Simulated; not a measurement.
# How long does CCSD(T) take for Ga2H4O2F2?

Ga2H4O2F2 has 10 atoms, and is taken here as neutral and with spin multiplicity 1. A run at the CCSD(T)/def2-SVP level (140 basis functions) needed 65 s, on 2 threads of an Arm Neoverse V1. Every run below took under five minutes.

Neighbour distances include: Ga–Ga 2.91 Å, Ga–F 1.77 to 1.97 Å, Ga–O 1.77 to 1.98 Å, Ga–H 1.54 Å. Single points, computed with an electronic-structure code. Each run used 2 threads of an Arm Neoverse V1.

| Method | Basis | Energy (hartree) | Correlation energy (hartree) | Wall time | Notes |
| --- | --- | --- | --- | --- | --- |
| MP2 | def2-TZVPP (276 functions) | −4199.25631 | −1.45456 | 13 s | 22 frozen orbitals |
| CCSD(T) | def2-SVP (140 functions) | −4198.07500 | −1.21315 | 65 s | 22 frozen orbitals |

No ratio is drawn from the two times, since the runs differ in settings.

Another geometry was used too. Neighbour distances include: Ga–Ga 3.00 Å, Ga–F 1.74 to 2.02 Å, Ga–O 1.71 to 1.95 Å, Ga–H 1.49 to 1.50 Å. Single point, computed with an electronic-structure code. Settings: def2-SVP (140 functions); no search from other starts. r²SCAN-D4 took 4.2 s on 2 threads of an Arm Neoverse V1. Result: energy −4201.50151 hartree, HOMO–LUMO gap 6.82 eV.

The CCSD(T)/def2-SVP run was launched with `dft run input.yaml --threads 2 --pin off --max-ram 6090MiB --events-out events.jsonl --progress --plain --runs-dir runs`.

Times are wall-clock times, each measured once on a shared host, where other jobs can slow it. The program was a development build of December 2026, and later builds may differ in speed. Unless noted, its times include a search for a lower state from other starts. The results hold for the settings shown, and need not be converged.
